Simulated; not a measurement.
# How long does HSE06 take for In3Al13As16?

The system is a periodic cell of composition In3Al13As16. A run at the HSE06 level (128 atoms, 1×1×1 k mesh) finished in 2.2 min, on one NVIDIA GB200 GPU and 8 threads of an Arm Neoverse V2. Every run below took under five minutes.

Cell: 128 atoms, space group P1, edges of 16.257 Å, angles of 60°, 23.74 Å³ per atom. Single points with forces, populations and analysis of states, computed with an electronic-structure code. Settings: a 1×1×1 k mesh; no spin polarisation. Each one ran with one NVIDIA GB200 GPU and 8 threads of an Arm Neoverse V2.

| Method | Basis | Gap (eV) | Largest force (eV/Å) | Wall time |
| --- | --- | --- | --- | --- |
| r²SCAN | PAW, 500 eV | 1.72 | 0.123 | 10 s |
| HSE06 | PAW, 420 eV | 2.03 | 0.099 | 2.2 min |

No ratio is drawn from the two times, since the runs differ in settings.

The HSE06 run was launched with `dft run in.yaml --threads 8 --pin off --max-ram 118750MiB --runs-dir r --events-out ev --progress --plain --backend cuda --devices 0, --max-vram 170GiB`.

Each time is the wall time of a single run on a host shared with other jobs, which makes it rough. Other jobs may have used the GPU too. The times of the program are those of a development build of December 2026. Gaps are read on the k mesh, which can miss the band edges. Results belong to these settings; their convergence is not shown here.
